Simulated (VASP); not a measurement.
# What PBE and r²SCAN cost for CrC2

The system is a crystal of composition CrC2. A run at the r²SCAN level (6 atoms, 12×12×4 k mesh) finished in 13 min in VASP, with 1 MPI rank on an AMD EPYC (Zen 5).

Cell: 6 atoms, space group P6_3/mmc, edges of 2.576, 2.576 and 7.515 Å, angles of 90°, 90° and 120°, 7.20 Å³ per atom. Single points with forces, stress and populations, computed with VASP 6.6.1. Settings: a 12×12×4 k mesh; spin-polarised. Each one ran with 1 MPI rank on an AMD EPYC (Zen 5).
- PBE (plane waves to 700 eV with PAW (C, Cr_sv)): 4.0 min; no gap, pressure −0.8 GPa, largest force 0.016 eV/Å, net moment 1.22 μB
- r²SCAN (plane waves to 660 eV with PAW (C, Cr_pv)): 13 min; no gap, pressure 5.6 GPa, largest force 0.673 eV/Å, net moment 3.14 μB

No ratio is drawn from the two times, since the runs differ in settings. The time of r²SCAN includes a first step with PBE, which took 2.9 min.

Each step of the r²SCAN run was launched with `mpirun -np 1 vasp_std > vasp.out`.

Times are wall-clock times, each measured once on a shared host, where other jobs can slow it. The results hold for the settings shown, and need not be converged.
